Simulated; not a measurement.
How long does r²SCAN take for KCuGa2Se4?

The system is a crystal of composition KCuGa2Se4. A run at the r²SCAN level (16 atoms, 4×6×4 k mesh) needed 2.7 min, on 4 threads of an Intel Xeon Platinum 8259CL (Cascade Lake).

Cell: 16 atoms, space group Pc, edges of 6.580, 6.318 and 9.985 Å, angles of 90°, 90° and 103.4°, 25.24 Å³ per atom. Single points with forces, stress and bands on a path, run with an electronic-structure code. Settings: a 4×6×4 k mesh; no spin polarisation. Hardware for each run: 4 threads of an Intel Xeon Platinum 8259CL (Cascade Lake).

Method  Basis        Gap (eV)  Pressure (GPa)  Largest force (eV/Å)  Wall time
PBEsol  PAW, 420 eV  0.70      0.0             0.004                 4.9 min
r²SCAN  PAW, 500 eV  1.03      0.7             0.213                 2.7 min

No ratio is drawn from the two times, since the runs differ in settings.

The r²SCAN run was launched with:
    dft run input.yaml --threads 4 --pin off --max-ram 10240MiB --backend cpu --events-out ev --progress --plain --runs-dir out

Each time is the wall time of a single run on a shared host, where other jobs can slow it. The program was a development build of December 2026, and later builds may differ in speed. Gaps are read on the k mesh, which can miss the band edges. The results hold for the settings shown, and need not be converged.
